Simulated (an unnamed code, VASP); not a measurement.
# The cost of calculations on YSn23O48

The system is a supercell of composition YSn23O48 with a charge of +1 per cell. A run at the HSE06 level (72 atoms, 1×1×1 k mesh) needed 1.7 min in the unnamed code, on 8 threads of an Intel Xeon Platinum 8259CL (Cascade Lake), building on an earlier run.

Cell: 72 atoms, edges of 9.655, 9.655 and 9.714 Å, angles of 90°, 12.58 Å³ per atom. Single points with forces, run with the unnamed code. Settings: no spin polarisation. Each run used 8 threads of an Intel Xeon Platinum 8259CL (Cascade Lake).

| Method | Basis | k mesh | Gap (eV) | Largest force (eV/Å) | Wall time | Notes |
| --- | --- | --- | --- | --- | --- | --- |
| PBE | PAW (an earlier set), 420 eV | 2×2×2 shifted | 0.26 | 0.047 | 45 s | started from an earlier run; also populations and analysis of states |
| r²SCAN | PAW (an earlier set), 500 eV | 1×1×1 | 0.51 | 0.359 | 12 s |  |
| HSE06 | PAW (an earlier set), 420 eV | 1×1×1 | 0.65 | 0.428 | 1.7 min | started from an earlier run; also populations and analysis of states |

No ratio to PBE is drawn for r²SCAN or HSE06, since the runs differ in settings. At one k point in this cell, the results of HSE06 may be off.

The cell is the same as above. Single point with forces, stress and fields on a grid, run with VASP 6.6.1. Settings: plane waves to 580 eV with PAW (O, Sn_d, Y_sv); a 1×1×1 k mesh; no spin polarisation. r²SCAN result: largest force 0.246 eV/Å.

The HSE06 run was launched with `dft run input.yaml --threads 8 --pin off --max-ram 19783MiB --backend cpu --events-out ev --progress --plain --runs-dir out`.

Times are wall-clock times, each measured once on a host shared with other jobs, which makes it rough. The times of the unnamed code are those of a development build of December 2026. Gaps lie between the cell's highest filled and lowest empty level on the k mesh. Results belong to these settings; their convergence is not shown here.
